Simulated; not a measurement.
# The cost of calculations on BaSrTi2O6

The system is a periodic cell of composition BaSrTi2O6. A run at the HSE06 level (40 atoms, 1×1×1 shifted k mesh) finished in 14 s, on one NVIDIA H100 GPU and 4 threads of an AMD EPYC 7R13 (Zen 3).

Cell: 40 atoms, space group Cm, edges of 7.883 Å, angles of 90°, 12.24 Å³ per atom. Single point with forces, populations and analysis of states, run with an electronic-structure code. Settings: plane waves to 420 eV with PAW; a 1×1×1 shifted k mesh; no spin polarisation; symmetry off. HSE06 took 14 s on one NVIDIA H100 GPU and 4 threads of an AMD EPYC 7R13 (Zen 3). Result: gap 4.45 eV, largest force 0.131 eV/Å.

Starting cell: 40 atoms, edges of 7.862 Å, angles of 90°, 12.15 Å³ per atom. Relaxation of the atoms and part of the cell, run with an electronic-structure code. Further output: populations. Settings: plane waves to 420 eV with PAW; a 1×1×1 shifted k mesh; no spin polarisation; symmetry off. PBEsol took 12 s on one NVIDIA H100 GPU and 4 threads of an AMD EPYC 7R13 (Zen 3). Result: relaxed volume 12.24 Å³/atom, gap 2.86 eV.

The HSE06 run was launched with `dft run in.yaml --threads 4 --pin off --max-ram 42750MiB --runs-dir r --events-out ev --progress --plain --backend cuda --devices 0, --max-vram 37GiB`.

Times are wall-clock times, each measured once on a shared host, where other jobs can slow it. Other jobs may have used the GPU too. The times of the program are those of a development build of December 2026. Gaps are read on the k mesh, which can miss the band edges. The 1×1×1 mesh is coarse, and a denser one would cost more. Results belong to these settings; their convergence is not shown here.
